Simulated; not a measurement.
# SiPNH4Se at 2 levels of theory: results, times and hardware

SiPNH4Se has 8 atoms, and is taken here as neutral and with spin multiplicity 1. A geometry optimisation at the B3LYP-D4/def2-SVP level (102 basis functions) finished in 39 s, on 2 threads of an Intel Xeon Platinum 8488C (Sapphire Rapids).

Neighbour distances at the start include: P–Se 2.29 Å, Si–Se 2.21 Å, P–N 1.83 Å, Si–N 1.83 Å. Geometry optimisation, computed with an electronic-structure code. Settings: def2-SVP (102 functions); unrestricted. B3LYP-D4 took 39 s on 2 threads of an Intel Xeon Platinum 8488C (Sapphire Rapids). Result: energy −3089.15131 hartree, dipole 2.05 D.

Neighbour distances at the start include: P–Se 2.36 Å, Si–Se 2.31 Å, P–N 1.75 Å, Si–N 1.76 Å. Geometry optimisation, run with an electronic-structure code. Settings: def2-SVP (102 functions). HF took 18 s on 1 thread of an Intel Xeon 6975P-C (Granite Rapids). Result: energy −3085.80223 hartree, dipole 2.47 D.

The B3LYP-D4 run was launched with `dft run input.yaml --threads 2 --pin off --max-ram 3072MiB --backend cpu --events-out ev --progress --plain --runs-dir out`.

Times are wall-clock times, each measured once on a host shared with other jobs, which makes it rough. The times of the program are those of a development build of December 2026. Unless noted, its times include a search for a lower state from other starts. Results belong to these settings; their convergence is not shown here.
